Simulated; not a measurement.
# How long does CAM-B3LYP take for GeSiNH7S?

GeSiNH7S has 11 atoms, and is taken here with a charge of +1 and with spin multiplicity 2. A run at the CAM-B3LYP/def2-TZVPD level (243 basis functions) needed 4.8 s, on 4 threads of an Intel Xeon 6975P-C (Granite Rapids). Every run below took under five minutes.

Neighbour distances include: Ge–S 2.24 Å, Ge–Si 2.38 Å, Si–N 1.72 Å, Ge–H 1.54 Å. Single point, run with an electronic-structure code. Settings: def2-TZVPD (243 functions); unrestricted; no search from other starts. CAM-B3LYP took 4.8 s on 4 threads of an Intel Xeon 6975P-C (Granite Rapids). Result: energy −2823.52718 hartree.

Another geometry was used too. Neighbour distances include: Ge–S 2.25 Å, Ge–Si 2.50 Å, Si–N 1.74 Å, Ge–H 1.49 to 1.52 Å. The geometry need not be a minimum. Single point with forces, computed with an electronic-structure code. Settings: def2-TZVPD (243 functions); unrestricted. ωB97X took 74 s on 4 threads of an Intel Xeon 6975P-C (Granite Rapids). Result: energy −2823.43981 hartree.

The CAM-B3LYP run was launched with `dft run in.yaml --threads 4 --pin off --events-out ev --progress --plain --max-ram 10444MiB`.

Each time is the wall time of a single run on a host shared with other jobs, which makes it rough. The program was a development build of December 2026, and later builds may differ in speed. Unless noted, its times include a search for a lower state from other starts. The results hold for the settings shown, and need not be converged.
